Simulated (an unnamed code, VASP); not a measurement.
# How long does r²SCAN take for MgB2C2?

The system is a crystal of composition MgB2C2. A relaxation of cell and atoms at the r²SCAN+rVV10 level (5 atoms, 12×12×12 k mesh) finished in 63 min in VASP, with 1 MPI rank on an Intel Xeon.

Starting cell: 5 atoms, space group I4/mmm, edges of 5.388 Å, angles of 149.9°, 149.9° and 43.1°, 7.86 Å³ per atom. Relaxation of cell and atoms, computed with VASP 6.6.1. Settings: plane waves to 660 eV with PAW (B, C, Mg); a 12×12×12 k mesh; no spin polarisation. r²SCAN+rVV10 took 63 min with 1 MPI rank on an Intel Xeon. Result: relaxed volume 7.80 Å³/atom, gap 1.36 eV.

The time of r²SCAN+rVV10 includes a first relaxation with PBE, which took 9.2 min.

Starting cell: 5 atoms, space group I4/mmm, edges of 5.387 Å, angles of 147.2°, 147.2° and 47.1°, 9.16 Å³ per atom. Relaxation of cell and atoms, computed with the unnamed code. Further output: fields on a grid. Settings: plane waves to 420 eV with PAW; a 10×10×10 k mesh; no spin polarisation; PBEsol. Result: relaxed volume 7.86 Å³/atom, gap 0.95 eV.

Each step of the r²SCAN+rVV10 run was launched with `mpirun -np 1 vasp_std > vasp.out`.

Each time is the wall time of a single run on a shared host, where other jobs can slow it. The unnamed code was a development build of December 2026. Gaps are read on the k mesh, which can miss the band edges. Results belong to these settings; their convergence is not shown here.
